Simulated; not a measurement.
# What LDA and CCSD(T) cost for C2H7NSSi

C2H7NSSi (SMILES N=C([SiH3])CS) has 12 atoms, and is taken here as neutral and with spin multiplicity 1. A run at the CCSD(T)/def2-TZVPP level (275 basis functions) finished in 2.6 min, on 4 threads of an Arm Neoverse V2. Every run below took under five minutes.

Neighbour distances include: C–S 1.81 Å, Si–C 1.90 Å, C–N 1.27 Å, C–C 1.52 Å. Single points, run with an electronic-structure code. Each run used 4 threads of an Arm Neoverse V2.

| Method | Basis | Energy (hartree) | Correlation energy (hartree) | HOMO–LUMO gap (eV) | Dipole (D) | Wall time | Notes |
| --- | --- | --- | --- | --- | --- | --- | --- |
| LDA | def2-TZVPP (275 functions) | −819.16788 | – | 4.09 | – | 1.2 s |  |
| revPBE-D4 | def2-TZVPP (275 functions) | −822.76350 | – | 4.26 | – | 1.9 s |  |
| B97M-V | def2-TZVPP (275 functions) | −822.72030 | – | 4.92 | – | 8.5 s |  |
| r²SCAN-D4 | def2-TZVPP (275 functions) | −822.77110 | – | 4.70 | 1.95 | 4.5 s | also forces |
| HSE06-D4 | def2-TZVPP (275 functions) | −822.46616 | – | 5.90 | – | 3.3 s |  |
| LC-ωPBE | def2-TZVPP (275 functions) | −822.60882 | – | 11.84 | – | 2.6 s |  |
| PBE0-D4 | def2-TZVPP (275 functions) | −822.48851 | – | 6.69 | – | 3.0 s |  |
| PBE-QIDH | def2-TZVPP (275 functions) | −822.28817 | – | – | – | 5.5 s | 13 frozen orbitals |
| MP2 | def2-QZVPP (521 functions) | −821.69436 | −0.89915 | – | – | 23 s | 13 frozen orbitals |
| RPA@PBE | def2-TZVPP (275 functions) | −822.13176 | −1.42608 | – | – | 4.9 s | 13 frozen orbitals |
| CCSD(T) | def2-TZVPP (275 functions) | −821.70460 | −0.93576 | – | – | 2.6 min | 13 frozen orbitals |

On like hardware and at like settings, PBE-QIDH/def2-TZVPP took about 4.4 times as long as LDA/def2-TZVPP, RPA@PBE/def2-TZVPP about 3.9 times and CCSD(T)/def2-TZVPP about 130 times. No ratio to LDA/def2-TZVPP is drawn for r²SCAN-D4/def2-TZVPP or MP2/def2-QZVPP, since the runs differ in settings.

The CCSD(T)/def2-TZVPP run was launched with `dft run in.yaml --threads 4 --pin off --events-out ev --progress --plain --max-ram 10444MiB`.

Each time is the wall time of a single run on a host shared with other jobs, which makes it rough. The program was a development build of December 2026, and later builds may differ in speed. Unless noted, its times include a search for a lower state from other starts. Results belong to these settings; their convergence is not shown here.
